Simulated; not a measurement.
# What HF and r²SCAN cost for C2H5ClSn

C2H5ClSn has 9 atoms, and is taken here as neutral and with spin multiplicity 1. A run at the r²SCAN-D4/def2-SVP level (97 basis functions) finished in 1.6 s, on 2 threads of an Arm Neoverse V2. Every run below took under ten seconds.

Neighbour distances include: Sn–Cl 2.69 Å, Sn–C 2.30 Å, C–Cl 1.79 Å, C–C 1.51 Å. Single points, computed with an electronic-structure code. Each one ran with 2 threads of an Arm Neoverse V2.
- r²SCAN-D4 (def2-SVP, 97 functions; no search from other starts; core potential): 1.6 s; energy −753.48364 hartree
- HF (STO-3G, 51 functions): 0.34 s; energy −6495.55506 hartree

No cost ratio is given, since the runs differ in settings.

The r²SCAN-D4/def2-SVP run was launched with `dft run input.yaml --threads 2 --pin off --max-ram 4350MiB --events-out events.jsonl --progress --plain --runs-dir runs`.

Times are wall-clock times, each measured once on a host shared with other jobs, which makes it rough. The times of the program are those of a development build of December 2026. Unless noted, its times include a search for a lower state from other starts. The results hold for the settings shown, and need not be converged.
